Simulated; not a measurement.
# How long does B2PLYP take for B4PbO2?

B4PbO2 has 7 atoms, and is taken here with a charge of −1 and with spin multiplicity 2. A run at the B2PLYP/def2-TZVPPD level needed 23 s, on 8 threads of an Arm Neoverse V2. Every run below took under a minute.

Neighbour distances: B–Pb 2.42 to 2.77 Å, B–O 1.21 to 1.22 Å, B–B 1.48 to 1.62 Å. Single points, computed with an electronic-structure code. Settings: def2-TZVPPD; unrestricted; core potential. Each run used 8 threads of an Arm Neoverse V2.

| Method | Energy (hartree) | Wall time | Notes |
| --- | --- | --- | --- |
| PBE-D4 | −442.71047 | 8.9 s |  |
| r²SCAN-D4 | −442.93137 | 12 s |  |
| B3LYP-D4 | −443.06845 | 11 s |  |
| PBE0-D4 | −442.67753 | 9.3 s |  |
| ωB97M-V | −442.82255 | 46 s |  |
| B2PLYP | −442.56162 | 23 s | 10 frozen orbitals |

No ratio to PBE-D4 is drawn for the higher levels, because of searches for a lower state.

The B2PLYP run was launched with `dft run input.yaml --threads 8 --pin off --max-ram 22528MiB --backend cpu --events-out ev --progress --plain --runs-dir out`.

Each time is the wall time of a single run on a shared host, where other jobs can slow it. The program was a development build of December 2026, and later builds may differ in speed. Unless noted, its times include a search for a lower state from other starts. Results belong to these settings; their convergence is not shown here.
